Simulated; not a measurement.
# How long does CCSD(T) take for CH3BSi?

CH3BSi has 6 atoms, and is taken here as neutral and with spin multiplicity 1. A run at the CCSD(T)/def2-TZVPP level (146 basis functions) needed 9.0 s, on 2 threads of an Arm Neoverse V2. Every run below took under ten seconds.

Neighbour distances include: Si–C 2.01 Å, B–Si 1.89 Å, B–C 1.46 Å, C–H 1.09 to 1.14 Å. Single points, run with an electronic-structure code. Settings: def2-TZVPP (146 functions). Each run used 2 threads of an Arm Neoverse V2.

| Method | Energy (hartree) | Correlation energy (hartree) | HOMO–LUMO gap (eV) | Wall time | Notes |
| --- | --- | --- | --- | --- | --- |
| PBE-D4 | −353.94464 | – | – | 1.3 s |  |
| r²SCAN-D4 | −354.11206 | – | – | 2.5 s |  |
| B3LYP-D4 | −354.21582 | – | – | 1.6 s |  |
| PBE0-D4 | −353.97788 | – | 4.34 | 1.6 s |  |
| ωB97M-V | −354.13128 | – | – | 4.9 s |  |
| CCSD(T) | −353.57459 | −0.42665 | – | 9.0 s | 7 frozen orbitals |

At the same numerical settings on the same kind of machine, r²SCAN-D4 took about 2.0 times as long as PBE-D4, ωB97M-V about 3.9 times and CCSD(T) about 7.2 times.

The CCSD(T) run was launched with `dft run in.yaml --threads 2 --pin off --events-out ev --progress --plain --max-ram 4352MiB`.

Each time is the wall time of a single run on a host shared with other jobs, which makes it rough. The program was a development build of December 2026, and later builds may differ in speed. Unless noted, its times include a search for a lower state from other starts. The results hold for the settings shown, and need not be converged.
